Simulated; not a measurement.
# Timings for Li3H2: PBE, CCSD(T) and more

Li3H2 has 5 atoms, and is taken here as neutral and with spin multiplicity 2. A run at the CCSD(T)/def2-TZVPP level (85 basis functions) needed 2.3 s, on 4 threads of an Arm Neoverse V1, building on an earlier run. Every run below took under ten seconds.

Neighbour distances: Li–Li 2.44 to 2.75 Å, Li–H 1.70 to 1.77 Å. Single points, computed with an electronic-structure code. Settings: unrestricted; no search from other starts; started from an earlier run. Each one ran with 4 threads of an Arm Neoverse V1.
- PBE-D4 (def2-TZVP, 54 functions; also forces): 0.50 s; energy −23.65857 hartree, dipole 4.41 D
- r²SCAN-D4 (def2-TZVP, 54 functions): 1.1 s; energy −23.71599 hartree
- LC-ωPBE (def2-TZVP, 54 functions): 0.65 s; energy −23.69929 hartree
- PBE0-D4 (def2-TZVP, 54 functions): 0.45 s; energy −23.67483 hartree
- r²SCANh-D4 (def2-TZVP, 54 functions): 1.1 s; energy −23.71548 hartree
- CCSD(T) (def2-TZVPP, 85 functions; no frozen orbitals): 2.3 s; energy −23.68339 hartree, correlation energy −0.18312 hartree

No ratio to PBE-D4/def2-TZVP is drawn for the higher levels, since the runs differ in settings.

The CCSD(T)/def2-TZVPP run was launched with `dft run in.yaml --threads 4 --pin off --events-out ev --progress --plain --max-ram 3916MiB`.

Times are wall-clock times, each measured once on a host shared with other jobs, which makes it rough. The program was a development build of December 2026, and later builds may differ in speed. Results belong to these settings; their convergence is not shown here.
